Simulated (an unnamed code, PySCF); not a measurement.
What r²SCAN cost for C4H6OSi

C4H6OSi (SMILES C#CC=CO[SiH3]) has 12 atoms, and is taken here as neutral and with spin multiplicity 1.

Neighbour distances include: Si–O 1.63 Å, C–O 1.34 Å, C–C 1.20 to 1.41 Å, Si–H 1.45 to 1.47 Å. Single points, computed with the unnamed code. Each one ran with 2 threads of an Arm Neoverse V2.

Method     Basis                     Energy (hartree)  Wall time  Notes
r²SCAN-D4  def2-SVP (118 functions)  −520.24838        2.0 s      no search from other starts
HF         STO-3G (40 functions)     −512.43890        0.16 s

No cost ratio is given, since the runs differ in settings.

Neighbour distances include: Si–O 1.63 Å, C–O 1.34 Å, C–C 1.20 to 1.41 Å, Si–H 1.45 to 1.47 Å. NMR calculation with field gradients, run with PySCF 2.14.0 (with in-house routines). Settings: pcSseg-1 (139 functions); density fitting; PBE0. Result: mean C shielding 79.2 ppm, mean H shielding 26.79 ppm, HOMO–LUMO gap 5.97 eV.

The r²SCAN-D4/def2-SVP run was launched with:
    dft run input.yaml --threads 2 --pin off --max-ram 4350MiB --events-out events.jsonl --progress --plain --runs-dir runs

Times are wall-clock times, each measured once on a host shared with other jobs, which makes it rough. The unnamed code was a development build of December 2026, and later builds may differ in speed. Unless noted, its times include a search for a lower state from other starts. The results hold for the settings shown, and need not be converged.
